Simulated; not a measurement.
# Timings for Ga12O16: PBE, HSE06 and more

The system is a supercell of composition Ga12O16 with a charge of +3 per cell. A run at the HSE06 level (28 atoms, 1×1×1 shifted k mesh) took 35 s, on one NVIDIA H100 GPU and 2 threads of an AMD EPYC 7R13 (Zen 3), building on an earlier run. Every run below took under a minute.

Cell: 28 atoms, edges of 9.250, 5.877 and 6.416 Å, angles of 103.3°, 103.9° and 90°, 11.75 Å³ per atom. Single points with forces, computed with an electronic-structure code. Settings: a 1×1×1 shifted k mesh; spin-polarised; total moment held. Each one ran with one NVIDIA H100 GPU and 2 threads of an AMD EPYC 7R13 (Zen 3).
- PBE (plane waves to 550 eV with PAW (an earlier set)): 7.3 s; gap 0.73 eV, largest force 0.027 eV/Å, net moment 1.00 μB
- r²SCAN (plane waves to 500 eV with PAW (an earlier set)): 4.5 s; gap 1.19 eV, largest force 0.446 eV/Å, net moment 1.00 μB
- HSE06 (plane waves to 420 eV with PAW (an earlier set); started from an earlier run; also populations, field gradients and analysis of states): 35 s; gap 1.83 eV, largest force 0.646 eV/Å, net moment 1.00 μB

No ratio to PBE is drawn for r²SCAN or HSE06, since the runs differ in settings. At one k point in this cell, the results of HSE06 may be off.

Times are wall-clock times, each measured once on a shared host, where other jobs can slow it. Other jobs may have used the GPU too. The program was a development build of December 2026, and later builds may differ in speed. With spin, its times can include a search for a lower state. Gaps lie between the cell's highest filled and lowest empty level on the k mesh. The 1×1×1 mesh is coarse, and a denser one would cost more. The results hold for the settings shown, and need not be converged.
